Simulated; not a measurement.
# The cost of calculations on CH9N4Nb

CH9N4Nb has 15 atoms, and is taken here as neutral and with spin multiplicity 1. A run at the CCSD(T)/def2-SVP level (146 basis functions) finished in 9.5 s, on one NVIDIA H100 GPU and 2 threads of an AMD EPYC 7R13 (Zen 3), building on an earlier run. Every run below took under a minute.

Neighbour distances: Nb–N 1.75 to 1.99 Å, C–N 1.42 Å, N–H 1.02 Å, C–H 1.11 Å. Single points, run with an electronic-structure code. Settings: no search from other starts; core potential; started from an earlier run.

| Method | Basis | Energy (hartree) | Correlation energy (hartree) | HOMO–LUMO gap (eV) | Dipole (D) | Wall time | Hardware | Notes |
| --- | --- | --- | --- | --- | --- | --- | --- | --- |
| BLYP-D4 | def2-TZVP (249 functions) | −319.67258 | – | 4.50 | – | 3.5 s | 2 threads, AMD EPYC 7R13 (Zen 3) |  |
| PBE-D4 | def2-TZVP (249 functions) | −319.47690 | – | 4.52 | 0.75 | 4.5 s | 2 threads, AMD EPYC 7R13 (Zen 3) | also forces |
| r²SCAN-D4 | def2-TZVP (249 functions) | −319.64542 | – | 4.96 | – | 6.5 s | 2 threads, AMD EPYC 7R13 (Zen 3) |  |
| HF | def2-TZVP (249 functions) | −317.47746 | – | 11.64 | – | 3.1 s | 2 threads, AMD EPYC 7R13 (Zen 3) |  |
| BHLYP-D4 | def2-TZVP (249 functions) | −319.48267 | – | 8.43 | – | 6.0 s | 2 threads, AMD EPYC 7R13 (Zen 3) |  |
| PBE0-D4 | def2-TZVP (249 functions) | −319.44137 | – | 6.70 | – | 5.5 s | 2 threads, AMD EPYC 7R13 (Zen 3) |  |
| MP2 | def2-TZVP (249 functions) | −318.92411 | −1.44664 | – | – | 6.0 s | 2 threads, AMD EPYC 7R13 (Zen 3) | 5 frozen orbitals |
| RPA@PBE | def2-TZVP (249 functions) | −319.57823 | −2.18594 | – | – | 9.5 s | 2 threads, AMD EPYC 7R13 (Zen 3) | 5 frozen orbitals |
| CCSD(T) | def2-SVP (146 functions) | −318.41211 | −1.25281 | – | – | 9.5 s | 1 × NVIDIA H100 + 2 threads, AMD EPYC 7R13 (Zen 3) | 5 frozen orbitals |

No ratio to PBE-D4/def2-TZVP is drawn for the higher levels, since the runs differ in hardware or settings.

Another geometry was used too. Neighbour distances: Nb–N 1.75 to 2.00 Å, C–N 1.42 Å, N–H 1.01 Å, C–H 1.10 Å. Single points, run with an electronic-structure code. Settings: def2-TZVPP (337 functions); core potential. Each one ran with 4 threads of an Arm Neoverse V2.

| Method | Energy (hartree) | HOMO–LUMO gap (eV) | Wall time | Notes |
| --- | --- | --- | --- | --- |
| LDA | −317.47336 | 4.53 | 2.6 s |  |
| PBE-QIDH | −319.34860 | – | 14 s | 5 frozen orbitals |

At the same numerical settings on the same kind of machine, PBE-QIDH took about 5.5 times as long as LDA.

The CCSD(T)/def2-SVP run was launched with `dft run in.yaml --threads 2 --pin off --events-out ev --progress --plain --max-ram 32768MiB --backend cuda --devices 0, --max-vram 18GiB`.

Each time is the wall time of a single run on a shared host, where other jobs can slow it. Other jobs may have used the GPU too. The program was a development build of December 2026, and later builds may differ in speed. Unless noted, its times include a search for a lower state from other starts. Results belong to these settings; their convergence is not shown here.
